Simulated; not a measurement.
Timings for CH6BGaO2: r²SCAN, CCSD(T) and more

CH6BGaO2 has 11 atoms, and is taken here as neutral and with spin multiplicity 1. A run at the CCSD(T)/def2-SVP level (118 basis functions) needed 31 s, on 2 threads of an Intel Xeon at 2.5 GHz (Skylake/Cascade Lake).

Neighbour distances include: Ga–O 2.09 Å, B–O 1.54 Å, B–C 1.59 Å, O–H 0.96 Å. Single points, computed with an electronic-structure code. Each run used 2 threads of an Intel Xeon at 2.5 GHz (Skylake/Cascade Lake).

Method   Basis                       Energy (hartree)  Correlation energy (hartree)  HOMO–LUMO gap (eV)  Dipole (D)  Wall time  Notes
PBE0     def2-SVPD (172 functions)   −2141.08774       –                             5.76                1.57        12 s       also forces
MP2      def2-TZVPP (256 functions)  −2140.20825       −0.98983                      –                   –           17 s       13 frozen orbitals
CCSD(T)  def2-SVP (118 functions)    −2139.58833       −0.87339                      –                   –           31 s       13 frozen orbitals

No ratio to PBE0/def2-SVPD is drawn for MP2/def2-TZVPP or CCSD(T)/def2-SVP, since the runs differ in settings.

Another geometry was used too. Neighbour distances include: Ga–O 2.07 Å, B–O 1.54 Å, B–C 1.62 Å, O–H 0.96 Å. Single point, run with an electronic-structure code. Settings: def2-SVP (118 functions); no search from other starts. r²SCAN-D4 took 4.5 s on 2 threads of an Intel Xeon at 2.5 GHz (Skylake/Cascade Lake). Result: energy −2141.43764 hartree.

The CCSD(T)/def2-SVP run was launched with:
    dft run input.yaml --threads 2 --pin off --max-ram 4350MiB --events-out events.jsonl --progress --plain --runs-dir runs

Times are wall-clock times, each measured once on a host shared with other jobs, which makes it rough. The times of the program are those of a development build of December 2026. Unless noted, its times include a search for a lower state from other starts. The results hold for the settings shown, and need not be converged.
